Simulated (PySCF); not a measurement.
# Timings for C5H10GeSSi: WP04 and B3LYP

C5H10GeSSi (SMILES CSC1=CC=[C]([GeH3])[SiH2]1) has 18 atoms, and is taken here as neutral and with spin multiplicity 1. A run at the B3LYP/def2-SVP level (188 basis functions) needed 15 s in PySCF, on 1 thread of an AMD EPYC 7B13 (Zen 3). Every run below took under a minute.

Neighbour distances include: Ge–C 1.93 Å, C–S 1.74 to 1.82 Å, Si–C 1.88 to 1.90 Å, C–C 1.35 to 1.44 Å. NMR calculation with field gradients, run with PySCF 2.14.0 (with in-house routines). Settings: pcSseg-1 (224 functions); density fitting; continuum solvent, methanol. WP04 took 43 s on 1 thread of an AMD EPYC 7B13 (Zen 3). Result: mean C shielding 49.6 ppm, mean H shielding 28.02 ppm, HOMO–LUMO gap 3.39 eV.

The geometry is the same as above. Single point, computed with PySCF 2.14.0 (with in-house routines). Settings: def2-SVP (188 functions); density fitting; continuum solvent, methanol. B3LYP took 15 s on 1 thread of an AMD EPYC 7B13 (Zen 3). Result: energy −2960.65282 hartree, HOMO–LUMO gap 3.84 eV, dipole 2.11 D.

Times are wall-clock times, each measured once on a shared host, where other jobs can slow it. The results hold for the settings shown, and need not be converged.
